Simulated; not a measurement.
# How long does r²SCAN take for CrMnTe2?

The system is a crystal of composition CrMnTe2. A run at the r²SCAN level (4 atoms, 9×9×6 k mesh) took 2.6 min, on 2 threads of an Arm Neoverse N1.

Cell: 4 atoms, space group P-3m1, edges of 4.175, 4.175 and 5.900 Å, angles of 90°, 90° and 120°, 22.27 Å³ per atom. Single points with forces, stress and populations, run with an electronic-structure code. Settings: spin-polarised.
- PBE (plane waves to 420 eV with PAW; 12×12×8 mesh; also analysis of states): 6.5 min on 1 thread of an Arm Neoverse V1; no gap, pressure 1.0 GPa, largest force 0.040 eV/Å, net moment 0.82 μB
- r²SCAN (plane waves to 500 eV with PAW; 9×9×6 mesh; also Bader charges and fields on a grid): 2.6 min on 2 threads of an Arm Neoverse N1; no gap, pressure 3.9 GPa, largest force 0.009 eV/Å, net moment 0.95 μB

No ratio is drawn from the two times, since the runs differ in hardware and settings.

The r²SCAN run was launched with `dft run input.yaml --threads 2 --pin off --max-ram 4096MiB --backend cpu --events-out ev --progress --plain --runs-dir out`.

Each time is the wall time of a single run on a host shared with other jobs, which makes it rough. The program was a development build of December 2026, and later builds may differ in speed. With spin, its times can include a search for a lower state. Some runs may not have reached the lowest state. The results hold for the settings shown, and need not be converged.
